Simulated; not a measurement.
# The cost of calculations on C39H29F3O

C39H29F3O has 72 atoms, and is taken here with a charge of −1 and with spin multiplicity 2. A run at the PBE0-D4/def2-SVP level (747 basis functions) needed 11 s, on one NVIDIA H100 GPU and 2 threads of an AMD EPYC 7R13 (Zen 3). Every run below took under a minute.

Neighbour distances: C–F 1.31 to 1.35 Å, C–O 1.35 to 1.41 Å, C–C 1.35 to 1.48 Å, C–H 1.09 to 1.11 Å. Single points, computed with an electronic-structure code. Settings: def2-SVP (747 functions); unrestricted; no search from other starts; density fitting. Each one ran with one NVIDIA H100 GPU and 2 threads of an AMD EPYC 7R13 (Zen 3).
- PBE-D4 (started from an earlier run): 9.0 s; energy −1874.85339 hartree
- PBE0-D4: 11 s; energy −1874.96928 hartree

No cost ratio is given, since the runs differ in settings.

The PBE0-D4 run was launched with `dft run in.yaml --threads 2 --pin off --events-out ev --progress --plain --max-ram 20480MiB --backend cuda --devices 0, --max-vram 18GiB`.

Times are wall-clock times, each measured once on a host shared with other jobs, which makes it rough. Other jobs may have used the GPU too. The times of the program are those of a development build of December 2026. The results hold for the settings shown, and need not be converged.
